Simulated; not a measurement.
What PBE and B2PLYP cost for Ga8P7H24

Ga8P7H24 has 39 atoms, and is taken here as neutral and with spin multiplicity 2. A run at the B2PLYP/def2-SVP level (502 basis functions) took 31 s, on one NVIDIA H100 GPU and 2 threads of an AMD EPYC 7R13 (Zen 3), building on an earlier run. Every run below took under a minute.

Neighbour distances: Ga–P 2.32 to 2.43 Å, Ga–H 1.56 to 1.58 Å, P–H 1.42 to 1.43 Å. Single points, computed with an electronic-structure code. Settings: def2-SVP (502 functions); unrestricted; no search from other starts; density fitting. Each run used one NVIDIA H100 GPU and 2 threads of an AMD EPYC 7R13 (Zen 3).

Method   Energy (hartree)  Wall time  Notes
PBE-D4   −17796.78647      15 s       started from an earlier run
PBE0-D4  −17797.34393      19 s
B2PLYP   −17796.20192      31 s       107 frozen orbitals; started from an earlier run

No ratio to PBE-D4 is drawn for PBE0-D4 or B2PLYP, because of different settings or a start from an earlier run.

The B2PLYP run was launched with:
    dft run in.yaml --threads 2 --pin off --events-out ev --progress --plain --max-ram 32768MiB --backend cuda --devices 0, --max-vram 18GiB

Times are wall-clock times, each measured once on a host shared with other jobs, which makes it rough. Other jobs may have used the GPU too. The times of the program are those of a development build of December 2026. The results hold for the settings shown, and need not be converged.
